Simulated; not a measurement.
# GeH2Br2: results and run times by method

GeH2Br2 has 5 atoms, and is taken here with a charge of +1 and with spin multiplicity 2. A run at the RPA@PBE/cc-pVDZ level (91 basis functions) finished in 2.1 min, on 1 thread of an Arm Neoverse V1.

Neighbour distances: Ge–Br 2.30 Å, Ge–H 1.53 Å. Single points, run with an electronic-structure code. Settings: cc-pVDZ (91 functions); unrestricted. Hardware for each run: 1 thread of an Arm Neoverse V1.

| Method | Energy (hartree) | Correlation energy (hartree) | Wall time | Notes |
| --- | --- | --- | --- | --- |
| BLYP | −7226.24136 | – | 71 s |  |
| PBE | −7225.04600 | – | 71 s |  |
| HF | −7220.98245 | – | 58 s |  |
| B3LYP | −7226.22759 | – | 2.0 min |  |
| HSE06 | −7225.27655 | – | 2.2 min |  |
| PBE0 | −7225.26598 | – | 92 s |  |
| B2PLYP | −7224.84700 | – | 81 s | 27 frozen orbitals |
| MP2 | −7221.32407 | −0.34162 | 75 s | 27 frozen orbitals |
| RPA@PBE | −7221.55924 | −0.64792 | 2.1 min | 27 frozen orbitals |

No ratio to PBE is drawn for the higher levels, because of searches for a lower state.

The RPA@PBE run was launched with `dft run in.yaml --threads 1 --pin off --max-ram 2610MiB --events-out events.jsonl --progress --plain --runs-dir runs`.

Times are wall-clock times, each measured once on a host shared with other jobs, which makes it rough. The times of the program are those of a development build of December 2026. Unless noted, its times include a search for a lower state from other starts. The results hold for the settings shown, and need not be converged.
